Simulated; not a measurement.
# Al2NH6: results and run times by method

Al2NH6 has 9 atoms, and is taken here with a charge of +1 and with spin multiplicity 1. A run at the CCSD(T)/def2-TZVPP level (199 basis functions) took 9.0 s, on 2 threads of an AMD EPYC 9R45 (Zen 5). Every run below took under ten seconds.

Neighbour distances: Al–Al 2.68 Å, Al–N 2.02 Å, Al–H 1.58 to 1.59 Å, N–H 1.02 Å. Single points, computed with an electronic-structure code. Settings: def2-TZVPP (199 functions). Hardware for each run: 2 threads of an AMD EPYC 9R45 (Zen 5).

| Method | Energy (hartree) | Correlation energy (hartree) | HOMO–LUMO gap (eV) | Wall time | Notes |
| --- | --- | --- | --- | --- | --- |
| PBE-D4 | −542.66599 | – | – | 0.75 s |  |
| r²SCAN-D4 | −542.92237 | – | – | 1.3 s |  |
| B3LYP-D4 | −543.07738 | – | – | 1.0 s |  |
| PBE0-D4 | −542.72043 | – | 4.84 | 0.95 s |  |
| ωB97M-V | −542.94261 | – | – | 2.7 s |  |
| CCSD(T) | −542.03283 | −0.42597 | – | 9.0 s | 11 frozen orbitals |

At the same numerical settings on the same kind of machine, ωB97M-V took about 2.1 times as long as r²SCAN-D4, and CCSD(T) about 6.9 times. No ratio to r²SCAN-D4 is drawn for PBE0-D4, because of a very short run.

The CCSD(T) run was launched with `dft run in.yaml --threads 2 --pin off --events-out ev --progress --plain --max-ram 4352MiB`.

Times are wall-clock times, each measured once on a shared host, where other jobs can slow it. The program was a development build of December 2026, and later builds may differ in speed. Unless noted, its times include a search for a lower state from other starts. The results hold for the settings shown, and need not be converged.
